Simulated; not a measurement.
# Si2PH7SO at 11 levels of theory: results, times and hardware

Si2PH7SO (SMILES O[SiH](S)P[SiH3]) has 12 atoms, and is taken here as neutral and with spin multiplicity 1. A run at the CCSD(T)/def2-TZVPP level (297 basis functions) took 4.8 min, on 4 threads of an Arm Neoverse V1. Every run below took under five minutes.

Neighbour distances include: Si–S 2.14 Å, Si–P 2.24 to 2.25 Å, Si–O 1.64 Å, S–H 1.34 Å. Single points, run with an electronic-structure code. Each run used 4 threads of an Arm Neoverse V1.

| Method | Basis | Energy (hartree) | Correlation energy (hartree) | HOMO–LUMO gap (eV) | Dipole (D) | Wall time | Notes |
| --- | --- | --- | --- | --- | --- | --- | --- |
| BLYP-D4 | def2-TZVPP (297 functions) | −1398.12611 | – | 5.17 | – | 3.3 s |  |
| revPBE-D4 | def2-TZVPP (297 functions) | −1397.88505 | – | 5.29 | – | 3.4 s |  |
| B97M-V | def2-TZVPP (297 functions) | −1397.78209 | – | 5.74 | – | 16 s |  |
| r²SCAN-D4 | def2-TZVPP (297 functions) | −1397.99905 | – | 5.80 | 1.31 | 8.0 s | also forces |
| BHLYP-D4 | def2-TZVPP (297 functions) | −1398.11169 | – | 9.02 | – | 6.0 s |  |
| HSE06-D4 | def2-TZVPP (297 functions) | −1397.52271 | – | 6.44 | – | 6.5 s |  |
| PBE0-D4 | def2-TZVPP (297 functions) | −1397.55474 | – | 7.21 | – | 6.0 s |  |
| B2PLYP | def2-TZVPP (297 functions) | −1397.58955 | – | – | – | 9.5 s | 21 frozen orbitals |
| MP2 | def2-QZVPP (547 functions) | −1396.18721 | −0.89450 | – | – | 36 s | 21 frozen orbitals |
| RPA@PBE | def2-TZVPP (297 functions) | −1396.61095 | −1.43692 | – | – | 8.0 s | 21 frozen orbitals |
| CCSD(T) | def2-TZVPP (297 functions) | −1396.18181 | −0.93186 | – | – | 4.8 min | 21 frozen orbitals |

On like hardware and at like settings, B2PLYP/def2-TZVPP took about 2.9 times as long as BLYP-D4/def2-TZVPP, RPA@PBE/def2-TZVPP about 2.5 times and CCSD(T)/def2-TZVPP about 88 times. No ratio to BLYP-D4/def2-TZVPP is drawn for r²SCAN-D4/def2-TZVPP or MP2/def2-QZVPP, since the runs differ in settings.

The CCSD(T)/def2-TZVPP run was launched with `dft run in.yaml --threads 4 --pin off --events-out ev --progress --plain --max-ram 10444MiB`.

Times are wall-clock times, each measured once on a host shared with other jobs, which makes it rough. The program was a development build of December 2026, and later builds may differ in speed. Unless noted, its times include a search for a lower state from other starts. The results hold for the settings shown, and need not be converged.
